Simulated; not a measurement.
# Cd7H20S7 at 3 levels of theory: results, times and hardware

Cd7H20S7 has 34 atoms, and is taken here with a charge of +1 and with spin multiplicity 2. A run at the B2PLYP/def2-TZVP level (659 basis functions) needed 27 s, on one NVIDIA H100 GPU and 2 threads of an AMD EPYC 7R13 (Zen 3), building on an earlier run. Every run below took under a minute.

Neighbour distances: Cd–S 2.59 to 3.06 Å, Cd–H 1.69 to 1.70 Å, S–H 1.36 Å, H–H 0.77 Å. No bond of normal length joins Cd7H16S7, H2 and H2, which come within 2.74 Å. Single points, run with an electronic-structure code. Settings: def2-TZVP (659 functions); unrestricted; no search from other starts; density fitting; core potential. Hardware for each run: one NVIDIA H100 GPU and 2 threads of an AMD EPYC 7R13 (Zen 3).

| Method | Energy (hartree) | Wall time | Notes |
| --- | --- | --- | --- |
| PBE-D4 | −3972.50067 | 21 s | started from an earlier run |
| PBE0-D4 | −3972.65488 | 21 s |  |
| B2PLYP | −3971.65371 | 27 s | 35 frozen orbitals; started from an earlier run |

No ratio to PBE-D4 is drawn for PBE0-D4 or B2PLYP, because of different settings or a start from an earlier run.

The B2PLYP run was launched with `dft run in.yaml --threads 2 --pin off --events-out ev --progress --plain --max-ram 32768MiB --backend cuda --devices 0, --max-vram 18GiB`.

Each time is the wall time of a single run on a host shared with other jobs, which makes it rough. Other jobs may have used the GPU too. The times of the program are those of a development build of December 2026. The results hold for the settings shown, and need not be converged.
